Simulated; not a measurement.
# What PBE and CCSD(T) cost for C5H8Se

C5H8Se (SMILES C=CC[Se]C=C) has 14 atoms, and is taken here as neutral and with spin multiplicity 1. A run at the CCSD(T)/def2-TZVPP level (315 basis functions) needed 14 s, on one NVIDIA H100 GPU and 2 threads of an AMD EPYC 7R13 (Zen 3). Every run below took under a minute.

Neighbour distances: C–Se 1.89 to 1.97 Å, C–C 1.33 to 1.48 Å, C–H 1.08 to 1.09 Å. Single points, computed with an electronic-structure code. Each one ran with one NVIDIA H100 GPU and 2 threads of an AMD EPYC 7R13 (Zen 3).

| Method | Basis | Energy (hartree) | Correlation energy (hartree) | HOMO–LUMO gap (eV) | Dipole (D) | Wall time | Notes |
| --- | --- | --- | --- | --- | --- | --- | --- |
| PBE-D4 | def2-TZVPP (315 functions) | −2596.30258 | – | 3.67 | 1.20 | 6.5 s | also forces |
| r²SCAN-D4 | def2-TZVPP (315 functions) | −2596.78907 | – | 4.05 | 1.29 | 9.0 s | also forces |
| PBE0-D4 | def2-TZVPP (315 functions) | −2596.40197 | – | 5.66 | – | 5.5 s |  |
| ωB97M-V | def2-TZVPP (315 functions) | −2596.68424 | – | 9.78 | 1.24 | 13 s | also forces |
| ωB97X-V | def2-TZVPP (315 functions) | −2596.63986 | – | 10.04 | – | 7.0 s |  |
| B2PLYP | def2-TZVPP (315 functions) | −2596.35845 | – | – | – | 6.5 s | 14 frozen orbitals |
| MP2 | def2-QZVPP (614 functions) | −2595.36675 | −1.45136 | – | – | 11 s | 14 frozen orbitals |
| CCSD(T) | def2-TZVPP (315 functions) | −2595.05267 | −1.19328 | – | – | 14 s | 14 frozen orbitals |

No ratio to PBE-D4/def2-TZVPP is drawn for the higher levels, because of different settings or a GPU on a shared host.

The CCSD(T)/def2-TZVPP run was launched with `dft run in.yaml --threads 2 --pin off --events-out ev --progress --plain --max-ram 32768MiB --backend cuda --devices 0, --max-vram 18GiB`.

Each time is the wall time of a single run on a host shared with other jobs, which makes it rough. Other jobs may have used the GPU too. The times of the program are those of a development build of December 2026. Unless noted, its times include a search for a lower state from other starts. The results hold for the settings shown, and need not be converged.
